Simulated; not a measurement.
# How long does r²SCAN take for BN3H4?

BN3H4 (SMILES N#[N+][BH2-]N) has 8 atoms, and is taken here as neutral and with spin multiplicity 1. A run at the r²SCAN-D4/def2-SVP level (76 basis functions) needed 4.2 s, on 1 thread of an Intel Xeon at 2.5 GHz (Skylake/Cascade Lake). Every run below took under ten seconds.

Neighbour distances: N–N 1.11 Å, B–N 1.46 to 1.50 Å, N–H 1.01 Å, B–H 1.19 Å. Single points, computed with an electronic-structure code. Each one ran with 1 thread of an Intel Xeon at 2.5 GHz (Skylake/Cascade Lake).
- r²SCAN-D4 (def2-SVP, 76 functions; no search from other starts): 4.2 s; energy −191.25718 hartree, HOMO–LUMO gap 3.19 eV
- HF (STO-3G, 24 functions): 1.6 s; energy −187.88707 hartree

No cost ratio is given, since the runs differ in settings. A busy host probably lengthened the run of r²SCAN-D4/def2-SVP.

The r²SCAN-D4/def2-SVP run was launched with `dft run input.yaml --threads 1 --pin off --max-ram 2610MiB --events-out events.jsonl --progress --plain --runs-dir runs`.

Each time is the wall time of a single run on a host shared with other jobs, which makes it rough. The times of the program are those of a development build of December 2026. Unless noted, its times include a search for a lower state from other starts. The results hold for the settings shown, and need not be converged.
